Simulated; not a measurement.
# C3H13NSiZr: results and run times by method

C3H13NSiZr has 19 atoms, and is taken here as neutral and with spin multiplicity 3, which need not be its ground state. A run at the MP2/def2-TZVP level (279 basis functions) finished in 7.5 s, on 4 threads of an Intel Xeon 6975P-C (Granite Rapids), building on an earlier run. Every run below took under a minute.

Neighbour distances include: Zr–Si 3.19 Å, Zr–N 2.07 Å, Zr–C 2.23 to 2.36 Å, Si–N 1.75 Å. Single points, computed with an electronic-structure code. Settings: def2-TZVP (279 functions); unrestricted; no search from other starts; core potential; started from an earlier run. Each one ran with 4 threads of an Intel Xeon 6975P-C (Granite Rapids).
- PBE-D4: 4.1 s; energy −513.08426 hartree
- r²SCAN-D4: 8.5 s; energy −513.35172 hartree
- HF: 11 s; energy −511.09369 hartree
- PBE0-D4: 8.0 s; energy −513.10618 hartree
- r²SCAN0-D4: 12 s; energy −513.28445 hartree
- MP2 (9 frozen orbitals): 7.5 s; energy −512.24099 hartree, correlation energy −1.14729 hartree

No ratio to PBE-D4 is drawn for the higher levels, because of a start from an earlier run.

The MP2 run was launched with `dft run in.yaml --threads 4 --pin off --events-out ev --progress --plain --max-ram 4787MiB`.

Each time is the wall time of a single run on a host shared with other jobs, which makes it rough. The times of the program are those of a development build of December 2026. Results belong to these settings; their convergence is not shown here.
